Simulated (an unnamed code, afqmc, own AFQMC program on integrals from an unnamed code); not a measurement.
# The cost of calculations on BSiH5

BSiH5 has 7 atoms, and is taken here as neutral and with spin multiplicity 1. A run at the CCSDT(Q)/cc-pVTZ level (134 basis functions) finished in 22 s in the unnamed code, on one NVIDIA H100 GPU and 2 threads of an AMD EPYC 7R13 (Zen 3).

Neighbour distances: Si–H 1.53 Å, B–H 1.19 Å. No bond of normal length joins BH3 and SiH2, which come within 1.85 Å. The geometry need not be a minimum. Single points, computed with the unnamed code.

| Method | Basis | Energy (hartree) | Correlation energy (hartree) | Wall time | Hardware | Notes |
| --- | --- | --- | --- | --- | --- | --- |
| PBE | cc-pVTZ (134 functions) | −317.00423 | – | 2.6 s | 1 × NVIDIA H100 + 2 threads, AMD EPYC 7R13 (Zen 3) | unrestricted |
| r²SCAN | cc-pVTZ (134 functions) | −317.15808 | – | 3.6 s | 1 × NVIDIA H100 + 2 threads, AMD EPYC 7R13 (Zen 3) | unrestricted |
| HF | cc-pVTZ (134 functions) | −316.40167 | – | 4.3 s | 1 thread, AMD EPYC 7R13 (Zen 3) | unrestricted |
| B3LYP | cc-pVTZ (134 functions) | −317.25271 | – | 1.7 s | 1 × NVIDIA H100 + 2 threads, AMD EPYC 7R13 (Zen 3) | unrestricted |
| PBE0 | cc-pVTZ (134 functions) | −317.04330 | – | 2.6 s | 1 × NVIDIA H100 + 2 threads, AMD EPYC 7R13 (Zen 3) | unrestricted |
| ωB97M-V | cc-pVTZ (134 functions) | −317.15896 | – | 2.4 s | 1 × NVIDIA H100 + 2 threads, AMD EPYC 7R13 (Zen 3) | unrestricted |
| B2PLYP | cc-pVTZ (134 functions) | −317.05871 | – | 2.2 s | 1 × NVIDIA H100 + 2 threads, AMD EPYC 7R13 (Zen 3) | 6 frozen orbitals; unrestricted |
| MP2 | cc-pVDZ (57 functions) | −316.56643 | −0.18663 | 0.69 s | 1 thread, Arm Neoverse V2 | 6 frozen orbitals; unrestricted |
| RPA@PBE | cc-pVTZ (134 functions) | −316.87442 | −0.49731 | 5.5 s | 1 × NVIDIA H100 + 2 threads, AMD EPYC 7R13 (Zen 3) | 6 frozen orbitals; unrestricted |
| SC-NEVPT2(8,8) | cc-pVDZ (57 functions) | −316.57498 | – | 8.0 s | 1 thread, Arm Neoverse V2 | frozen core |
| CCSD(T) | cc-pVTZ (134 functions) | −316.68949 | −0.28827 | 1.5 s | 1 × NVIDIA H100 + 2 threads, AMD EPYC 7R13 (Zen 3) | 6 frozen orbitals |
| CCSD(T) | def2-QZVPP (277 functions) | −316.70850 | −0.30020 | 8.0 s | 1 × NVIDIA H100 + 1 thread, AMD EPYC 7R13 (Zen 3) | 6 frozen orbitals |
| CCSDT(Q) | cc-pVTZ (134 functions) | −316.69119 | −0.28997 | 22 s | 1 × NVIDIA H100 + 2 threads, AMD EPYC 7R13 (Zen 3) | 6 frozen orbitals |

No ratio to PBE/cc-pVTZ is drawn for the higher levels, because of different hardware or settings or searches for a lower state. ⟨S²⟩ of the unrestricted determinant reaches 0.16, against 0.00 for a pure spin state. CCSDT(Q)/cc-pVTZ lies 1.70 millihartree below CCSD(T)/cc-pVTZ.

The geometry is the same as above. Single point, run with afqmc (an in-house AFQMC program). Settings: cc-pVDZ (57 functions); unrestricted; 12 correlated electrons; integrals made beforehand; AFQMC/CISD (phaseless, with the CISD trial state; statistical error 0.12 millihartree). Result: energy −316.62520 hartree.

The CCSDT(Q)/cc-pVTZ run was launched with `dft run in.yaml --threads 2 --pin off --events-out ev --progress --plain --max-ram 16896MiB --backend cuda --devices 0, --max-vram 18GiB`.

Each time is the wall time of a single run on a shared host, where other jobs can slow it. Other jobs may have used the GPU too. The unnamed code was a development build of December 2026, and later builds may differ in speed. Unless noted, its times include a search for a lower state from other starts. Results belong to these settings; their convergence is not shown here.
